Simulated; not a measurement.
# C3H9NO2Si: results and run times by method

C3H9NO2Si (SMILES CC(=O)O[SiH](C)N) has 16 atoms, and is taken here as neutral and with spin multiplicity 1. A run at the CCSD(T)/def2-SVP level (147 basis functions) took 41 s, on 4 threads of an Arm Neoverse V1. Every run below took under a minute.

Neighbour distances include: Si–O 1.74 Å, Si–N 1.72 Å, Si–C 1.87 Å, C–O 1.21 to 1.34 Å. Single points, computed with an electronic-structure code. Hardware for each run: 4 threads of an Arm Neoverse V1.

| Method | Basis | Energy (hartree) | Correlation energy (hartree) | Wall time | Notes |
| --- | --- | --- | --- | --- | --- |
| MP2 | def2-TZVPP (354 functions) | −613.52313 | −1.30323 | 11 s | 11 frozen orbitals |
| CCSD(T) | def2-SVP (147 functions) | −612.86327 | −1.13435 | 41 s | 11 frozen orbitals |

No ratio is drawn from the two times, since the runs differ in settings.

Another geometry was used too. Neighbour distances include: Si–O 1.67 Å, Si–N 1.72 Å, Si–C 1.90 Å, C–O 1.20 to 1.32 Å. Single point, run with an electronic-structure code. Settings: def2-SVP (147 functions); no search from other starts. r²SCAN-D4 took 2.4 s on 4 threads of an Arm Neoverse V1. Result: energy −613.99226 hartree.

The CCSD(T)/def2-SVP run was launched with `dft run input.yaml --threads 4 --pin off --max-ram 7830MiB --events-out events.jsonl --progress --plain --runs-dir runs`.

Times are wall-clock times, each measured once on a host shared with other jobs, which makes it rough. The program was a development build of December 2026, and later builds may differ in speed. Unless noted, its times include a search for a lower state from other starts. Results belong to these settings; their convergence is not shown here.
